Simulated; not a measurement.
# How long does r²SCAN take for BGeH5O?

BGeH5O has 8 atoms, and is taken here as neutral and with spin multiplicity 1. A run at the r²SCAN-D4/def2-SVP level (85 basis functions) needed 2.2 s, on 1 thread of an Arm Neoverse V2. Every run below took under ten seconds.

Neighbour distances: B–O 1.33 Å, Ge–H 1.64 Å, O–H 0.96 Å, B–H 1.17 to 1.18 Å. No bond of normal length joins BH3O and GeH2, which come within 2.33 Å. Single points, run with an electronic-structure code. Each run used 1 thread of an Arm Neoverse V2.

| Method | Basis | Energy (hartree) | Wall time | Notes |
| --- | --- | --- | --- | --- |
| r²SCAN-D4 | def2-SVP (85 functions) | −2179.65533 | 2.2 s | no search from other starts |
| HF | STO-3G (33 functions) | −2152.82354 | 0.17 s |  |

No cost ratio is given, since the runs differ in settings.

The r²SCAN-D4/def2-SVP run was launched with `dft run input.yaml --threads 1 --pin off --max-ram 2610MiB --events-out events.jsonl --progress --plain --runs-dir runs`.

Each time is the wall time of a single run on a shared host, where other jobs can slow it. The program was a development build of December 2026, and later builds may differ in speed. Unless noted, its times include a search for a lower state from other starts. The results hold for the settings shown, and need not be converged.
